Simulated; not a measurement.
# What PBE and CCSD(T) cost for CH3FO

CH3FO (SMILES C[O+]F) has 6 atoms, and is taken here with a charge of +1 and with spin multiplicity 2. A run at the CCSD(T)/def2-TZVPP level finished in 17 s, on 4 threads of an Intel Xeon Platinum 8488C (Sapphire Rapids).

Neighbour distances at the start: O–F 1.32 Å, C–O 1.40 Å, C–H 1.09 to 1.12 Å. Geometry optimisations, computed with an electronic-structure code. Settings: def2-TZVPP; unrestricted. Each one ran with 2 threads of an Intel Xeon Platinum 8488C (Sapphire Rapids).

| Method | Energy (hartree) | Wall time | Notes |
| --- | --- | --- | --- |
| PBE-D4 | −214.32609 | 25 s |  |
| r²SCAN-D4 | −214.43759 | 35 s |  |
| B3LYP-D4 | −214.53682 | 19 s |  |
| B2PLYP | −214.38728 | 85 s | 3 frozen orbitals |

No ratio to PBE-D4 is drawn for r²SCAN-D4, B3LYP-D4 or B2PLYP, because of possibly different numbers of steps.

Another geometry was used too. Neighbour distances: O–F 1.33 Å, C–O 1.40 Å, C–H 1.09 to 1.12 Å. Single points, run with an electronic-structure code. Settings: def2-TZVPP; unrestricted. Each run used 4 threads of an Intel Xeon Platinum 8488C (Sapphire Rapids).

| Method | Energy (hartree) | Correlation energy (hartree) | Wall time | Notes |
| --- | --- | --- | --- | --- |
| PBE-D4 | −214.32427 | – | 0.71 s |  |
| CCSD(T) | −214.15955 | −0.67709 | 17 s | 3 frozen orbitals |

No ratio is drawn from the two times, since the runs differ in settings.

Neighbour distances at the start: O–F 1.33 Å, C–O 1.40 Å, C–H 1.09 to 1.11 Å. Geometry optimisation, computed with an electronic-structure code. Settings: def2-TZVPP; unrestricted. MP2 (3 frozen orbitals) took 1.8 min on 2 threads of an Intel Xeon at 2.5 GHz (Skylake/Cascade Lake). Result: energy −214.10225 hartree, correlation energy −0.61539 hartree.

The CCSD(T) run was launched with `dft run input.yaml --threads 4 --pin off --max-ram 10240MiB --backend cpu --events-out ev --progress --plain --runs-dir out`.

Each time is the wall time of a single run on a shared host, where other jobs can slow it. The times of the program are those of a development build of December 2026. Unless noted, its times include a search for a lower state from other starts. The results hold for the settings shown, and need not be converged.
